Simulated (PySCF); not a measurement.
# C5H5O2S: results and run times by method

C5H5O2S (SMILES OCc1ccoc1[S-]) has 13 atoms, and is taken here with a charge of −1 and with spin multiplicity 1. An NMR calculation at the PBE0/ANO-RCC-VDZP level (141 basis functions) needed 31 s in PySCF, on 1 thread of an Arm Neoverse V1. Every run below took under a minute.

Neighbour distances include: C–S 1.70 Å, C–O 1.36 to 1.41 Å, C–C 1.36 to 1.49 Å, O–H 0.99 Å. NMR calculations, computed with PySCF 2.14.0 (with in-house routines). Settings: density fitting. Each run used 1 thread of an Arm Neoverse V1.
- OLYP (cc-pVDZ, 141 functions): 26 s; mean C shielding 84.1 ppm, mean H shielding 26.09 ppm, HOMO–LUMO gap 3.50 eV
- PBE0 (ANO-RCC-VDZP, 141 functions): 31 s; mean C shielding 73.3 ppm, mean H shielding 25.61 ppm, HOMO–LUMO gap 4.23 eV

No ratio is drawn from the two times, since the runs differ in settings.

Each time is the wall time of a single run on a host shared with other jobs, which makes it rough. The results hold for the settings shown, and need not be converged.
